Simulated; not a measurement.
# C6H9NS: results and run times by method

C6H9NS (SMILES CCc1csc(C)n1) has 17 atoms, and is taken here as neutral and with spin multiplicity 1. A run at the CCSD(T)/def2-SVP level (161 basis functions) took 64 s, on 4 threads of an Arm Neoverse V1.

Neighbour distances: C–S 1.73 to 1.76 Å, C–N 1.30 to 1.38 Å, C–C 1.38 to 1.53 Å, C–H 1.09 to 1.10 Å. Single points, run with an electronic-structure code. Each one ran with 4 threads of an Arm Neoverse V1.

| Method | Basis | Energy (hartree) | Correlation energy (hartree) | Wall time | Notes |
| --- | --- | --- | --- | --- | --- |
| MP2 | def2-TZVPP (385 functions) | −685.91379 | −1.37251 | 16 s | 12 frozen orbitals |
| CCSD(T) | def2-SVP (161 functions) | −685.31258 | −1.22818 | 64 s | 12 frozen orbitals |

No cost ratio is given, since the runs differ in settings.

Another geometry was used too. Neighbour distances: C–S 1.72 to 1.76 Å, C–N 1.28 to 1.36 Å, C–C 1.36 to 1.53 Å, C–H 1.07 to 1.09 Å. Single point, computed with an electronic-structure code. Settings: def2-SVP (161 functions); no search from other starts. r²SCAN-D4 took 2.8 s on 4 threads of an Arm Neoverse V1. Result: energy −686.47428 hartree.

The CCSD(T)/def2-SVP run was launched with `dft run input.yaml --threads 4 --pin off --max-ram 7830MiB --events-out events.jsonl --progress --plain --runs-dir runs`.

Times are wall-clock times, each measured once on a shared host, where other jobs can slow it. The program was a development build of December 2026, and later builds may differ in speed. Unless noted, its times include a search for a lower state from other starts. Results belong to these settings; their convergence is not shown here.
